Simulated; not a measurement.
# How long does HSE06 take for KBaF3?

The system is a crystal of composition KBaF3. A run at the HSE06 level (5 atoms, 4×4×4 k mesh) took 2.0 min, on 2 threads of an Arm Neoverse N1. Every run below took under five minutes.

Cell: 5 atoms, space group Pm-3m, edges of 5.037 Å, angles of 90°, 25.56 Å³ per atom. Single points with forces and stress, run with an electronic-structure code. Settings: no spin polarisation.

| Method | Basis | k mesh | Gap (eV) | Pressure (GPa) | Wall time | Hardware | Notes |
| --- | --- | --- | --- | --- | --- | --- | --- |
| PBE | PAW, 420 eV | 6×6×6 | 4.52 | 0.7 | 5.7 s | 2 threads, Arm Neoverse N1 | also bands on a path |
| r²SCAN | PAW, 500 eV | 4×4×4 | 5.21 | 0.0 | 3.8 s | 2 threads, Arm Neoverse V1 |  |
| HSE06 | PAW, 420 eV | 4×4×4 | 6.31 | 0.2 | 2.0 min | 2 threads, Arm Neoverse N1 | also bands on a path |

No ratio to PBE is drawn for r²SCAN or HSE06, since the runs differ in hardware or settings.

The HSE06 run was launched with `dft run input.yaml --threads 2 --pin off --max-ram 2211MiB --backend cpu --events-out ev --progress --plain --runs-dir out`.

Each time is the wall time of a single run on a host shared with other jobs, which makes it rough. The program was a development build of December 2026, and later builds may differ in speed. Gaps are read on the k mesh, which can miss the band edges. The results hold for the settings shown, and need not be converged.
